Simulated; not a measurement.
# How long does CCSD(T) take for C3H8AlB?

C3H8AlB (SMILES B[C]1([AlH2])CC1) has 13 atoms, and is taken here as neutral and with spin multiplicity 1. A run at the CCSD(T)/def2-TZVPP level (278 basis functions) finished in 2.6 min, on 4 threads of an Arm Neoverse V1. Every run below took under five minutes.

Neighbour distances include: Al–C 1.93 Å, C–C 1.46 to 1.57 Å, B–C 1.53 Å, Al–H 1.59 Å. Single points, run with an electronic-structure code. Each run used 4 threads of an Arm Neoverse V1.

| Method | Basis | Energy (hartree) | Correlation energy (hartree) | HOMO–LUMO gap (eV) | Dipole (D) | Wall time | Notes |
| --- | --- | --- | --- | --- | --- | --- | --- |
| PBE-D4 | def2-TZVPP (278 functions) | −386.05329 | – | 4.09 | 1.31 | 2.9 s | also forces |
| r²SCAN-D4 | def2-TZVPP (278 functions) | −386.27925 | – | 4.66 | 1.28 | 5.5 s | also forces |
| B3LYP-D4 | def2-TZVPP (278 functions) | −386.45139 | – | 5.71 | 1.21 | 5.5 s | also forces |
| PBE0-D4 | def2-TZVPP (278 functions) | −386.10654 | – | 6.13 | – | 3.2 s |  |
| ωB97X-V | def2-TZVPP (278 functions) | −386.32469 | – | 10.34 | – | 9.0 s |  |
| B2PLYP | def2-TZVPP (278 functions) | −386.13958 | – | – | – | 6.5 s | 9 frozen orbitals |
| MP2 | def2-QZVPP (538 functions) | −385.60233 | −0.73216 | – | – | 28 s | 9 frozen orbitals |
| CCSD(T) | def2-TZVPP (278 functions) | −385.62617 | −0.76983 | – | – | 2.6 min | 9 frozen orbitals |

On like hardware and at like settings, r²SCAN-D4/def2-TZVPP took about 1.9 times as long as PBE-D4/def2-TZVPP, and B3LYP-D4/def2-TZVPP about 1.9 times. No ratio to PBE-D4/def2-TZVPP is drawn for the other higher levels, since the runs differ in settings.

The CCSD(T)/def2-TZVPP run was launched with `dft run in.yaml --threads 4 --pin off --events-out ev --progress --plain --max-ram 10444MiB`.

Times are wall-clock times, each measured once on a shared host, where other jobs can slow it. The program was a development build of December 2026, and later builds may differ in speed. Unless noted, its times include a search for a lower state from other starts. Results belong to these settings; their convergence is not shown here.
